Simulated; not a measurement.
How long does CCSD(T) take for CH7BSSi?

CH7BSSi has 11 atoms, and is taken here as neutral and with spin multiplicity 1. A run at the CCSD(T)/def2-TZVPP level (244 basis functions) needed 7.3 min, on 2 threads of an Arm Neoverse V2. Every run below took under ten minutes.

Neighbour distances include: Si–S 2.16 Å, C–S 1.86 Å, B–S 2.07 Å, B–C 1.56 Å. Single points, computed with an electronic-structure code. Each run used 2 threads of an Arm Neoverse V2.

Method     Basis                       Energy (hartree)  Correlation energy (hartree)  HOMO–LUMO gap (eV)  Dipole (D)  Wall time  Notes
LDA        def2-TZVPP (244 functions)  −751.66045        –                             5.33                –           1.9 s
BLYP-D4    def2-TZVPP (244 functions)  −754.85879        –                             5.40                –           3.3 s
B97M-V     def2-TZVPP (244 functions)  −754.73245        –                             5.98                –           15 s
r²SCAN-D4  def2-TZVPP (244 functions)  −754.79889        –                             5.95                2.02        7.5 s      also forces
HSE06-D4   def2-TZVPP (244 functions)  −754.53319        –                             6.76                –           4.8 s
PBE0-D4    def2-TZVPP (244 functions)  −754.55269        –                             7.53                –           4.3 s
ωB97X-V    def2-TZVPP (244 functions)  −754.77312        –                             11.92               –           12 s
PBE-QIDH   def2-TZVPP (244 functions)  −754.36592        –                             –                   –           8.0 s      12 frozen orbitals
MP2        def2-QZVPP (464 functions)  −753.79473        −0.64013                      –                   –           33 s       12 frozen orbitals
RPA@PBE    def2-TZVPP (244 functions)  −754.15197        −1.07237                      –                   –           7.0 s      12 frozen orbitals
CCSD(T)    def2-TZVPP (244 functions)  −753.81279        −0.68163                      –                   –           7.3 min    12 frozen orbitals

With matching settings and hardware, PBE-QIDH/def2-TZVPP took about 4.3 times as long as LDA/def2-TZVPP, RPA@PBE/def2-TZVPP about 3.8 times and CCSD(T)/def2-TZVPP about 240 times. No ratio to LDA/def2-TZVPP is drawn for r²SCAN-D4/def2-TZVPP or MP2/def2-QZVPP, since the runs differ in settings.

The CCSD(T)/def2-TZVPP run was launched with:
    dft run in.yaml --threads 2 --pin off --events-out ev --progress --plain --max-ram 4352MiB

Each time is the wall time of a single run on a shared host, where other jobs can slow it. The times of the program are those of a development build of December 2026. Unless noted, its times include a search for a lower state from other starts. Results belong to these settings; their convergence is not shown here.
